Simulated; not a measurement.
# How long does CCSD(T) take for BSi2NH7F?

BSi2NH7F (SMILES B[SiH](F)[SiH2]N) has 12 atoms, and is taken here as neutral and with spin multiplicity 1. A run at the CCSD(T)/def2-TZVPP level (275 basis functions) took 3.5 min, on 4 threads of an Arm Neoverse V1. Every run below took under five minutes.

Neighbour distances include: Si–Si 2.36 Å, Si–F 1.61 Å, Si–N 1.72 Å, B–Si 1.98 Å. Single points, computed with an electronic-structure code. Each one ran with 4 threads of an Arm Neoverse V1.

| Method | Basis | Energy (hartree) | Correlation energy (hartree) | HOMO–LUMO gap (eV) | Dipole (D) | Wall time | Notes |
| --- | --- | --- | --- | --- | --- | --- | --- |
| PBE-D4 | def2-TZVPP (275 functions) | −762.27294 | – | 2.50 | 2.14 | 3.0 s | also forces |
| r²SCAN-D4 | def2-TZVPP (275 functions) | −762.63886 | – | 3.04 | 2.17 | 5.5 s | also forces |
| PBE0-D4 | def2-TZVPP (275 functions) | −762.34452 | – | 4.65 | – | 3.7 s |  |
| ωB97M-V | def2-TZVPP (275 functions) | −762.66551 | – | 8.67 | 2.17 | 15 s | also forces |
| ωB97X-V | def2-TZVPP (275 functions) | −762.63516 | – | 9.08 | – | 9.5 s |  |
| B2PLYP | def2-TZVPP (275 functions) | −762.41380 | – | – | – | 7.0 s | 13 frozen orbitals |
| MP2 | def2-QZVPP (521 functions) | −761.56622 | −0.87059 | – | – | 27 s | 13 frozen orbitals |
| CCSD(T) | def2-TZVPP (275 functions) | −761.55940 | −0.89099 | – | – | 3.5 min | 13 frozen orbitals |

At the same numerical settings on the same kind of machine, r²SCAN-D4/def2-TZVPP took about 1.9 times as long as PBE-D4/def2-TZVPP, and ωB97M-V/def2-TZVPP about 4.9 times. No ratio to PBE-D4/def2-TZVPP is drawn for the other higher levels, since the runs differ in settings.

The CCSD(T)/def2-TZVPP run was launched with `dft run in.yaml --threads 4 --pin off --events-out ev --progress --plain --max-ram 10444MiB`.

Each time is the wall time of a single run on a shared host, where other jobs can slow it. The times of the program are those of a development build of December 2026. Unless noted, its times include a search for a lower state from other starts. Results belong to these settings; their convergence is not shown here.
